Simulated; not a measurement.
# What LDA and CCSD(T) cost for MoH5O5F

MoH5O5F (SMILES [OH][Mo]([OH])([OH])([OH])([OH])[F]) has 12 atoms, and is taken here as neutral and with spin multiplicity 1. A run at the CCSD(T)/def2-TZVPP level (312 basis functions) finished in 28 s, on one NVIDIA H100 GPU and 2 threads of an AMD EPYC 7R13 (Zen 3).

Neighbour distances: Mo–F 1.93 Å, Mo–O 1.85 to 1.93 Å, O–H 0.96 Å. Single points, computed with an electronic-structure code. Settings: core potential. Hardware for each run: one NVIDIA H100 GPU and 2 threads of an AMD EPYC 7R13 (Zen 3).

| Method | Basis | Energy (hartree) | Correlation energy (hartree) | HOMO–LUMO gap (eV) | Dipole (D) | Wall time | Notes |
| --- | --- | --- | --- | --- | --- | --- | --- |
| LDA | def2-TZVPP (312 functions) | −544.19753 | – | 3.45 | – | 7.5 s |  |
| revPBE-D4 | def2-TZVPP (312 functions) | −547.53765 | – | 3.44 | – | 3.9 s |  |
| B97M-V | def2-TZVPP (312 functions) | −547.45405 | – | 3.88 | – | 8.5 s |  |
| r²SCAN-D4 | def2-TZVPP (312 functions) | −547.43519 | – | 3.78 | 1.61 | 7.0 s | also forces |
| HSE06-D4 | def2-TZVPP (312 functions) | −547.05552 | – | 4.94 | – | 14 s |  |
| PBE0-D4 | def2-TZVPP (312 functions) | −547.07695 | – | 5.72 | – | 7.0 s |  |
| r²SCAN0-D4 | def2-TZVPP (312 functions) | −547.26455 | – | 5.99 | – | 8.0 s |  |
| B2PLYP | def2-TZVPP (312 functions) | −547.21088 | – | – | – | 12 s | 6 frozen orbitals |
| MP2 | def2-QZVPP (573 functions) | −546.77496 | −2.26892 | – | – | 12 s | 6 frozen orbitals |
| RPA@PBE | def2-TZVPP (312 functions) | −547.40564 | −3.06690 | – | – | 14 s | 6 frozen orbitals |
| CCSD(T) | def2-TZVPP (312 functions) | −546.61847 | −2.14093 | – | – | 28 s | 6 frozen orbitals |

No ratio to LDA/def2-TZVPP is drawn for the higher levels, because of different settings or a GPU on a shared host.

The CCSD(T)/def2-TZVPP run was launched with `dft run in.yaml --threads 2 --pin off --events-out ev --progress --plain --max-ram 32768MiB --backend cuda --devices 0, --max-vram 18GiB`.

Each time is the wall time of a single run on a shared host, where other jobs can slow it. Other jobs may have used the GPU too. The program was a development build of December 2026, and later builds may differ in speed. Unless noted, its times include a search for a lower state from other starts. The results hold for the settings shown, and need not be converged.
